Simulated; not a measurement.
# What r²SCAN and CCSD(T) cost for C5H8N2Si

C5H8N2Si (SMILES Nc1cccnc1[SiH3]) has 16 atoms, and is taken here as neutral and with spin multiplicity 1. A run at the CCSD(T)/def2-SVP level (156 basis functions) needed 3.9 min, on 2 threads of an AMD EPYC (Zen 3). Every run below took under five minutes.

Neighbour distances include: Si–C 1.89 Å, C–N 1.34 to 1.38 Å, C–C 1.40 to 1.43 Å, Si–H 1.50 to 1.51 Å. Single points, computed with an electronic-structure code. Each run used 2 threads of an AMD EPYC (Zen 3).

| Method | Basis | Energy (hartree) | Correlation energy (hartree) | Wall time | Notes |
| --- | --- | --- | --- | --- | --- |
| MP2 | def2-TZVPP (371 functions) | −593.25873 | −1.32536 | 81 s | 12 frozen orbitals |
| CCSD(T) | def2-SVP (156 functions) | −592.68124 | −1.18471 | 3.9 min | 12 frozen orbitals |

No ratio is drawn from the two times, since the runs differ in settings.

Another geometry was used too. Neighbour distances include: Si–C 1.89 Å, C–N 1.32 to 1.37 Å, C–C 1.38 to 1.41 Å, Si–H 1.45 to 1.47 Å. Single point, computed with an electronic-structure code. Settings: def2-SVP (156 functions); no search from other starts. r²SCAN-D4 took 11 s on 2 threads of an AMD EPYC (Zen 3). Result: energy −593.81851 hartree, HOMO–LUMO gap 3.96 eV.

The CCSD(T)/def2-SVP run was launched with `dft run input.yaml --threads 2 --pin off --max-ram 5220MiB --events-out events.jsonl --progress --plain --runs-dir runs`.

Each time is the wall time of a single run on a host shared with other jobs, which makes it rough. The program was a development build of December 2026, and later builds may differ in speed. Unless noted, its times include a search for a lower state from other starts. Results belong to these settings; their convergence is not shown here.
